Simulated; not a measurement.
# How long does r²SCAN take for CH5BSi?

CH5BSi (SMILES [CH2]B[SiH2+]) has 8 atoms, and is taken here with a charge of +1 and with spin multiplicity 2. A run at the r²SCAN-D4/def2-SVP level (71 basis functions) needed 1.5 s, on 1 thread of an Intel Xeon 6975P-C (Granite Rapids). Every run below took under ten seconds.

Neighbour distances include: B–Si 1.96 Å, B–C 1.47 Å, Si–H 1.47 Å, C–H 1.08 Å. Single points, run with an electronic-structure code. Settings: unrestricted. Hardware for each run: 1 thread of an Intel Xeon 6975P-C (Granite Rapids).

| Method | Basis | Energy (hartree) | Wall time | Notes |
| --- | --- | --- | --- | --- |
| r²SCAN-D4 | def2-SVP (71 functions) | −354.83623 | 1.5 s | no search from other starts |
| HF | STO-3G (24 functions) | −350.00720 | 0.14 s |  |

No cost ratio is given, since the runs differ in settings.

The r²SCAN-D4/def2-SVP run was launched with `dft run input.yaml --threads 1 --pin off --max-ram 2610MiB --events-out events.jsonl --progress --plain --runs-dir runs`.

Each time is the wall time of a single run on a host shared with other jobs, which makes it rough. The times of the program are those of a development build of December 2026. Unless noted, its times include a search for a lower state from other starts. Results belong to these settings; their convergence is not shown here.
